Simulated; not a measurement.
# How long does r²SCAN take for PN2H5S?

PN2H5S (SMILES NPSN) has 9 atoms, and is taken here as neutral and with spin multiplicity 1. A run at the r²SCAN-D4/def2-SVP level (89 basis functions) needed 3.3 s, on 1 thread of an Arm Neoverse V1. Every run below took under ten seconds.

Neighbour distances include: P–S 2.13 Å, N–S 1.73 Å, P–N 1.69 Å, P–H 1.40 Å. Single points, computed with an electronic-structure code. Each run used 1 thread of an Arm Neoverse V1.

| Method | Basis | Energy (hartree) | Wall time | Notes |
| --- | --- | --- | --- | --- |
| r²SCAN-D4 | def2-SVP (89 functions) | −851.61820 | 3.3 s | no search from other starts |
| HF | STO-3G (33 functions) | −840.45522 | 0.28 s |  |

No ratio is drawn from the two times, since the runs differ in settings.

The r²SCAN-D4/def2-SVP run was launched with `dft run input.yaml --threads 1 --pin off --max-ram 2610MiB --events-out events.jsonl --progress --plain --runs-dir runs`.

Each time is the wall time of a single run on a shared host, where other jobs can slow it. The times of the program are those of a development build of December 2026. Unless noted, its times include a search for a lower state from other starts. The results hold for the settings shown, and need not be converged.
